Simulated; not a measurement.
How long does CCSD(T) take for C2H2BrNO?

C2H2BrNO (SMILES N=C(Br)C=O) has 7 atoms, and is taken here as neutral and with spin multiplicity 1. A run at the CCSD(T)/def2-TZVPP level (200 basis functions) took 85 s, on 4 threads of an Arm Neoverse V2.

Neighbour distances include: C–Br 1.91 Å, C–O 1.19 Å, C–N 1.25 Å, C–C 1.51 Å. Single points, computed with an electronic-structure code. Each one ran with 4 threads of an Arm Neoverse V2.

Method     Basis                       Energy (hartree)  Correlation energy (hartree)  HOMO–LUMO gap (eV)  Dipole (D)  Wall time  Notes
BLYP-D4    def2-TZVPP (200 functions)  −2781.59740       –                             2.98                –           1.4 s
revPBE-D4  def2-TZVPP (200 functions)  −2781.34578       –                             2.95                –           1.3 s
B97M-V     def2-TZVPP (200 functions)  −2781.10889       –                             3.66                –           6.5 s
r²SCAN-D4  def2-TZVPP (200 functions)  −2781.47706       –                             3.36                1.99        3.3 s      also forces
BHLYP-D4   def2-TZVPP (200 functions)  −2781.47656       –                             8.17                –           2.1 s
HSE06-D4   def2-TZVPP (200 functions)  −2781.06617       –                             4.73                –           2.2 s
PBE0-D4    def2-TZVPP (200 functions)  −2781.07185       –                             5.52                –           1.9 s
B2PLYP     def2-TZVPP (200 functions)  −2781.06425       –                             –                   –           3.6 s      13 frozen orbitals
MP2        def2-QZVPP (377 functions)  −2780.11954       −1.38261                      –                   –           16 s       13 frozen orbitals
RPA@PBE    def2-TZVPP (200 functions)  −2780.15940       −1.54475                      –                   –           3.8 s      13 frozen orbitals
CCSD(T)    def2-TZVPP (200 functions)  −2779.74979       −1.07117                      –                   –           85 s       13 frozen orbitals

On like hardware and at like settings, B2PLYP/def2-TZVPP took about 2.7 times as long as BLYP-D4/def2-TZVPP, RPA@PBE/def2-TZVPP about 2.8 times and CCSD(T)/def2-TZVPP about 63 times. No ratio to BLYP-D4/def2-TZVPP is drawn for r²SCAN-D4/def2-TZVPP or MP2/def2-QZVPP, since the runs differ in settings.

The CCSD(T)/def2-TZVPP run was launched with:
    dft run in.yaml --threads 4 --pin off --events-out ev --progress --plain --max-ram 10444MiB

Times are wall-clock times, each measured once on a shared host, where other jobs can slow it. The times of the program are those of a development build of December 2026. Unless noted, its times include a search for a lower state from other starts. Results belong to these settings; their convergence is not shown here.
